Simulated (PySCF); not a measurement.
# How long does PBE0 take for C2H7FNSi2?

C2H7FNSi2 (SMILES C=C(F)[SiH2][N-][SiH3]) has 13 atoms, and is taken here with a charge of −1 and with spin multiplicity 1. An NMR calculation at the PBE0/pcSseg-1 level (151 basis functions) needed 15 s in PySCF, on 1 thread of an Arm Neoverse V1. Every run below took under a minute.

Neighbour distances include: Si–N 1.66 to 1.67 Å, Si–C 1.91 Å, C–F 1.38 Å, C–C 1.32 Å. NMR calculations with field gradients, computed with PySCF 2.14.0 (with in-house routines). Settings: density fitting. Hardware for each run: 1 thread of an Arm Neoverse V1.
- OLYP (6-31G*, 106 functions; continuum solvent, chloroform; also a triplet excitation): 11 s; mean C shielding 61.1 ppm, mean H shielding 27.27 ppm, HOMO–LUMO gap 4.12 eV
- PBE0 (pcSseg-1, 151 functions): 15 s; mean C shielding 36.2 ppm, mean H shielding 26.44 ppm, HOMO–LUMO gap 5.83 eV

No cost ratio is given, since the runs differ in settings.

Each time is the wall time of a single run on a shared host, where other jobs can slow it. The results hold for the settings shown, and need not be converged.
